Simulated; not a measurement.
# What HF and r²SCAN cost for CH3ClMoOS

CH3ClMoOS has 8 atoms, and is taken here as neutral and with spin multiplicity 3, which need not be its ground state. A run at the r²SCAN-D4/def2-SVP level (110 basis functions) took 8.1 s, on 2 threads of an Arm Neoverse V2. Every run below took under ten seconds.

Neighbour distances include: Mo–S 2.33 Å, Mo–O 2.21 Å, Mo–C 2.20 Å, C–Cl 1.72 Å. Single points, computed with an electronic-structure code. Settings: unrestricted. Hardware for each run: 2 threads of an Arm Neoverse V2.

| Method | Basis | Energy (hartree) | Wall time | Notes |
| --- | --- | --- | --- | --- |
| r²SCAN-D4 | def2-SVP (110 functions) | −1041.21469 | 8.1 s | no search from other starts; core potential |
| HF | STO-3G (58 functions) | −4896.65533 | 3.9 s |  |

No ratio is drawn from the two times, since the runs differ in settings.

The r²SCAN-D4/def2-SVP run was launched with `dft run input.yaml --threads 2 --pin off --max-ram 5220MiB --events-out events.jsonl --progress --plain --runs-dir runs`.

Times are wall-clock times, each measured once on a host shared with other jobs, which makes it rough. The program was a development build of December 2026, and later builds may differ in speed. Unless noted, its times include a search for a lower state from other starts. The results hold for the settings shown, and need not be converged.
